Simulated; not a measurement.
# What HF and r²SCAN cost for C3H4F3

C3H4F3 (SMILES FC[C+](F)CF) has 10 atoms, and is taken here with a charge of +1 and with spin multiplicity 1. A run at the r²SCAN-D4/def2-SVP level (104 basis functions) finished in 1.3 s, on 2 threads of an Intel Xeon Platinum 8488C (Sapphire Rapids). Every run below took under ten seconds.

Neighbour distances: C–F 1.28 to 1.35 Å, C–C 1.45 to 1.46 Å, C–H 1.11 to 1.12 Å. Single points, computed with an electronic-structure code. Hardware for each run: 2 threads of an Intel Xeon Platinum 8488C (Sapphire Rapids).

| Method | Basis | Energy (hartree) | HOMO–LUMO gap (eV) | Wall time | Notes |
| --- | --- | --- | --- | --- | --- |
| r²SCAN-D4 | def2-SVP (104 functions) | −415.36337 | 3.90 | 1.3 s | no search from other starts |
| HF | STO-3G (34 functions) | −408.36045 | – | 0.16 s |  |

No ratio is drawn from the two times, since the runs differ in settings.

The r²SCAN-D4/def2-SVP run was launched with `dft run input.yaml --threads 2 --pin off --max-ram 4350MiB --events-out events.jsonl --progress --plain --runs-dir runs`.

Times are wall-clock times, each measured once on a shared host, where other jobs can slow it. The program was a development build of December 2026, and later builds may differ in speed. Unless noted, its times include a search for a lower state from other starts. The results hold for the settings shown, and need not be converged.
